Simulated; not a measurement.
What PBE and HSE06 cost for Ge12Te11

The system is a supercell of composition Ge12Te11 with a charge of −1 per cell. A run at the HSE06 level (23 atoms, 1×1×1 shifted k mesh) finished in 57 s, on one NVIDIA H100 GPU and 2 threads of an AMD EPYC 7R13 (Zen 3), building on an earlier run.

Cell: 23 atoms, edges of 8.454, 8.454 and 10.941 Å, angles of 90°, 90° and 120°, 29.44 Å³ per atom. Single points with forces, computed with an electronic-structure code. Settings: a 1×1×1 shifted k mesh; spin-polarised; total moment held. Hardware for each run: one NVIDIA H100 GPU and 2 threads of an AMD EPYC 7R13 (Zen 3).

Method  Basis                         Gap (eV)  Largest force (eV/Å)  Net moment (μB)  Wall time  Notes
PBE     PAW (an earlier set), 550 eV  0.16      0.021                 1.00             6.6 s
r²SCAN  PAW (an earlier set), 500 eV  0.31      0.254                 1.00             10 s
HSE06   PAW (an earlier set), 420 eV  –         0.262                 –                57 s       started from an earlier run; also populations, field gradients and analysis of states

No ratio to PBE is drawn for r²SCAN or HSE06, since the runs differ in settings. At one k point in this cell, the results of HSE06 may be off.

Times are wall-clock times, each measured once on a shared host, where other jobs can slow it. Other jobs may have used the GPU too. The program was a development build of December 2026, and later builds may differ in speed. With spin, its times can include a search for a lower state. Gaps lie between the cell's highest filled and lowest empty level on the k mesh. The 1×1×1 mesh is coarse, and a denser one would cost more. The results hold for the settings shown, and need not be converged.
